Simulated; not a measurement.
Timings for C2H10AlB: PBE, PBE0 and more

C2H10AlB has 14 atoms, and is taken here with a charge of −1 and with spin multiplicity 2. A run at the PBE0-D4/def2-TZVPD level (244 basis functions) needed 16 s, on 4 threads of an Arm Neoverse V2, building on an earlier run. Every run below took under five minutes.

Neighbour distances include: Al–C 1.95 Å, Al–B 2.19 Å, Al–H 1.77 Å, C–H 1.10 Å. Single points, run with an electronic-structure code. Settings: no search from other starts. Each run used 4 threads of an Arm Neoverse V2.

Method     Basis                        Energy (hartree)  Wall time  Notes
PBE-D4     def2-TZVPD (244 functions)   −349.25516        11 s       unrestricted; started from an earlier run
r²SCAN-D4  def2-TZVPD (244 functions)   −349.45633        21 s       unrestricted; started from an earlier run
PBE0-D4    def2-TZVPD (244 functions)   −349.30333        16 s       unrestricted; started from an earlier run
ωB97M-V    def2-mTZVPP (129 functions)  −349.38655        65 s       restricted open-shell; also forces

No ratio to PBE-D4/def2-TZVPD is drawn for r²SCAN-D4/def2-TZVPD, PBE0-D4/def2-TZVPD or ωB97M-V/def2-mTZVPP, because of different settings or a start from an earlier run. The highest filled level lies above zero in at least one run, where the extra charge is then held only by the finite basis.

The PBE0-D4/def2-TZVPD run was launched with:
    dft run in.yaml --threads 4 --pin off --events-out ev --progress --plain --max-ram 3916MiB

Times are wall-clock times, each measured once on a shared host, where other jobs can slow it. The program was a development build of December 2026, and later builds may differ in speed. Results belong to these settings; their convergence is not shown here.
